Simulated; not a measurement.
# What HF and r²SCAN cost for AlHSeCl

AlHSeCl (SMILES [Cl][AlH][Se]) has 4 atoms, and is taken here as neutral and with spin multiplicity 2. A geometry optimisation at the r²SCAN-D4/def2-TZVP level (128 basis functions) took 2.4 min, on 1 thread of an Arm Neoverse N1.

Neighbour distances at the start: Al–Se 2.31 Å, Al–Cl 2.12 Å, Al–H 1.59 Å. Geometry optimisation, run with an electronic-structure code. Settings: def2-TZVP (128 functions); unrestricted. r²SCAN-D4 took 2.4 min on 1 thread of an Arm Neoverse N1. Result: energy −3104.81726 hartree, dipole 0.88 D.

Neighbour distances at the start: Al–Se 2.38 Å, Al–Cl 2.03 Å, Al–H 1.54 Å. Geometry optimisation, run with an electronic-structure code. Settings: def2-SVP (73 functions); unrestricted. HF took 19 s on 1 thread of an AMD EPYC 7R43 (Zen 3). Result: energy −3101.43360 hartree, dipole 1.14 D.

The r²SCAN-D4/def2-TZVP run was launched with `dft run input.yaml --threads 1 --pin off --max-ram 2560MiB --backend cpu --events-out ev --progress --plain --runs-dir out`.

Times are wall-clock times, each measured once on a host shared with other jobs, which makes it rough. The times of the program are those of a development build of December 2026. Unless noted, its times include a search for a lower state from other starts. The results hold for the settings shown, and need not be converged.
